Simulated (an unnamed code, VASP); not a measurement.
# Li2AuI3: results and run times by method

The system is a crystal of composition Li2AuI3. A relaxation of cell and atoms at the r²SCAN+rVV10 level (6 atoms, 6×6×2 k mesh) finished in 3.4 min in the unnamed code, on 2 threads of an Arm Neoverse N1.

Starting cell: 6 atoms, space group P-4m2, edges of 3.984, 3.984 and 10.954 Å, angles of 90°, 28.98 Å³ per atom. Relaxation of cell and atoms, computed with the unnamed code. Settings: plane waves to 500 eV with PAW; a 6×6×2 k mesh; no spin polarisation. r²SCAN+rVV10 took 3.4 min on 2 threads of an Arm Neoverse N1. Result: relaxed volume 28.90 Å³/atom, no gap.

The cell is the same as at the start above. Single point with forces, stress and fields on a grid, computed with VASP 6.6.1. Settings: plane waves to 750 eV with PAW (Au, I, Li_sv); a 6×6×2 k mesh; no spin polarisation; PBEsol. Result: no gap, pressure 0.0 GPa, largest force 0.007 eV/Å.

The r²SCAN+rVV10 run was launched with `dft run input.yaml --threads 2 --pin off --max-ram 2211MiB --backend cpu --events-out ev --progress --plain --runs-dir out`.

Times are wall-clock times, each measured once on a shared host, where other jobs can slow it. The unnamed code was a development build of December 2026, and later builds may differ in speed. The results hold for the settings shown, and need not be converged.
